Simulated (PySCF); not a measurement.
# What ωB97X and PBE0 cost for C6H10BO3

C6H10BO3 (SMILES CO[BH-](OC)c1ccoc1) has 20 atoms, and is taken here with a charge of −1 and with spin multiplicity 1. A run at the PBE0/pcseg-1 level (190 basis functions) took 27 s in PySCF, on 1 thread of an Arm Neoverse V1. Every run below took under a minute.

Neighbour distances include: C–O 1.35 to 1.37 Å, B–O 1.47 Å, C–C 1.36 to 1.44 Å, B–C 1.64 Å. Single points, computed with PySCF 2.14.0 (with in-house routines). Settings: density fitting. Hardware for each run: 1 thread of an Arm Neoverse V1.

| Method | Basis | Energy (hartree) | HOMO–LUMO gap (eV) | Wall time | Notes |
| --- | --- | --- | --- | --- | --- |
| PBE0 | pcseg-1 (190 functions) | −484.58940 | 5.96 | 27 s |  |
| ωB97X-D3(BJ) | ma-def2-SVP (230 functions) | −485.08942 | 8.73 | 33 s | also fields on a grid |

No ratio is drawn from the two times, since the runs differ in settings.

Times are wall-clock times, each measured once on a host shared with other jobs, which makes it rough. Results belong to these settings; their convergence is not shown here.
